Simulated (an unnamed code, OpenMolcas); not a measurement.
# C2H2FN: results and run times by method

C2H2FN (SMILES N=C=CF) has 6 atoms, and is taken here as neutral and with spin multiplicity 1. A run at the CCSD(T)/def2-TZVPP level (152 basis functions) finished in 8.5 s in the unnamed code, on 2 threads of an Intel Xeon 6975P-C (Granite Rapids).

Neighbour distances include: C–F 1.34 Å, C–N 1.22 Å, C–C 1.31 Å, N–H 1.02 Å. Single points, run with the unnamed code. Each run used 2 threads of an Intel Xeon 6975P-C (Granite Rapids).

| Method | Basis | Energy (hartree) | Correlation energy (hartree) | HOMO–LUMO gap (eV) | Dipole (D) | Wall time | Notes |
| --- | --- | --- | --- | --- | --- | --- | --- |
| LDA | def2-TZVPP (152 functions) | −230.24473 | – | 3.13 | – | 0.45 s |  |
| revPBE-D4 | def2-TZVPP (152 functions) | −231.97591 | – | 3.29 | – | 0.75 s |  |
| B97M-V | def2-TZVPP (152 functions) | −231.98551 | – | 3.95 | – | 1.9 s |  |
| r²SCAN-D4 | def2-TZVPP (152 functions) | −231.91221 | – | 3.69 | 1.88 | 1.4 s | also forces |
| HSE06-D4 | def2-TZVPP (152 functions) | −231.76744 | – | 4.87 | – | 0.95 s |  |
| PBE0-D4 | def2-TZVPP (152 functions) | −231.77832 | – | 5.66 | – | 0.90 s |  |
| r²SCANh-D4 | def2-TZVPP (152 functions) | −231.89720 | – | 4.59 | – | 1.3 s |  |
| PBE-QIDH | def2-TZVPP (152 functions) | −231.73480 | – | – | – | 1.9 s | 4 frozen orbitals |
| MP2 | def2-QZVPP (288 functions) | −231.62103 | −0.80794 | – | – | 5.5 s | 4 frozen orbitals |
| RPA@PBE | def2-TZVPP (152 functions) | −231.92226 | −1.16441 | – | – | 1.9 s | 4 frozen orbitals |
| CCSD(T) | def2-TZVPP (152 functions) | −231.60065 | −0.79769 | – | – | 8.5 s | 4 frozen orbitals |

At the same numerical settings on the same kind of machine, PBE-QIDH/def2-TZVPP took about as long as B97M-V/def2-TZVPP, RPA@PBE/def2-TZVPP about as long and CCSD(T)/def2-TZVPP about 4.4 times as long. No ratio to B97M-V/def2-TZVPP is drawn for HSE06-D4/def2-TZVPP, PBE0-D4/def2-TZVPP or MP2/def2-QZVPP, because of different settings or a very short run.

Another geometry was used too. Neighbour distances include: C–F 1.36 Å, C–N 1.21 Å, C–C 1.30 Å, N–H 1.01 Å. Single points, computed with OpenMolcas 26.06. Each run used 1 thread of an Arm Neoverse V2.

| Method | Basis | Energy (hartree) | Correlation energy (hartree) | HOMO–LUMO gap (eV) | Dipole (D) | Notes |
| --- | --- | --- | --- | --- | --- | --- |
| PBE | 6-31+G* (76 functions) | −231.68211 | – | 3.08 | 2.15 | also forces |
| TPSS | def2-SVP (66 functions) | −231.78270 | – | 3.37 | 2.01 | also forces |
| HF | def2-SVP (66 functions) | −230.51991 | – | 12.99 | 2.43 | also forces |
| PBE0 | def2-SVP (66 functions) | −231.50018 | – | 5.56 | 2.14 | also forces |
| MP2 | 3-21G (40 functions) | −229.82869 | −0.39848 | – | – | 4 frozen orbitals |
| CCSD | 6-311+G** (100 functions) | −231.42881 | −0.66093 | – | – | 4 frozen orbitals; Cholesky decomposition |

The CCSD(T)/def2-TZVPP run was launched with `dft run in.yaml --threads 2 --pin off --events-out ev --progress --plain --max-ram 4352MiB`.

Each time is the wall time of a single run on a shared host, where other jobs can slow it. The unnamed code was a development build of December 2026, and later builds may differ in speed. Unless noted, its times include a search for a lower state from other starts. Results belong to these settings; their convergence is not shown here.
